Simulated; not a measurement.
# The cost of calculations on Si6Te6

Si6Te6 has 12 atoms, and is taken here with a charge of +1 and with spin multiplicity 2. A run at the PBE0-D4/def2-SVP level (264 basis functions) needed 3.2 min, on 4 threads of an Arm Neoverse V2.

Neighbour distances: Si–Te 2.47 to 2.90 Å, Si–Si 2.33 to 2.40 Å. Single points, run with an electronic-structure code. Settings: def2-SVP (264 functions); unrestricted; no search from other starts; core potential. Each one ran with 4 threads of an Arm Neoverse V2.

| Method | Energy (hartree) | Wall time | Notes |
| --- | --- | --- | --- |
| PBE-D4 | −3343.71028 | 49 s | started from an earlier run |
| PBE0-D4 | −3343.92910 | 3.2 min |  |

No ratio is drawn from the two times, since the runs differ in settings.

The PBE0-D4 run was launched with `dft run in.yaml --threads 4 --pin off --events-out ev --progress --plain --max-ram 6963MiB`.

Times are wall-clock times, each measured once on a host shared with other jobs, which makes it rough. The times of the program are those of a development build of December 2026. Results belong to these settings; their convergence is not shown here.
